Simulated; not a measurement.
# Timings for Li2Al3: PBE, CCSD(T) and more

Li2Al3 has 5 atoms, and is taken here with a charge of −1 and with spin multiplicity 1. A run at the CCSD(T)/def2-TZVPD level (163 basis functions) needed 26 s, on 2 threads of an Arm Neoverse V1, building on an earlier run. Every run below took under a minute.

Neighbour distances: Al–Al 2.47 to 2.95 Å, Li–Al 2.70 to 2.80 Å. Single points, computed with an electronic-structure code. Settings: def2-TZVPD (163 functions); no search from other starts; started from an earlier run. Each one ran with 2 threads of an Arm Neoverse V1.

| Method | Energy (hartree) | Correlation energy (hartree) | HOMO–LUMO gap (eV) | Wall time | Notes |
| --- | --- | --- | --- | --- | --- |
| PBE-D4 | −741.91807 | – | 0.10 | 3.2 s |  |
| r²SCAN-D4 | −742.25690 | – | 0.18 | 7.5 s |  |
| PBE0-D4 | −741.97838 | – | 1.17 | 4.7 s |  |
| CCSD(T) | −741.00112 | −0.39227 | – | 26 s | 15 frozen orbitals |

No ratio to PBE-D4 is drawn for r²SCAN-D4, PBE0-D4 or CCSD(T), because of a start from an earlier run. The highest filled level lies above zero in at least one run, where the extra charge is then held only by the finite basis.

The CCSD(T) run was launched with `dft run in.yaml --threads 2 --pin off --events-out ev --progress --plain --max-ram 4352MiB`.

Each time is the wall time of a single run on a shared host, where other jobs can slow it. The times of the program are those of a development build of December 2026. Results belong to these settings; their convergence is not shown here.
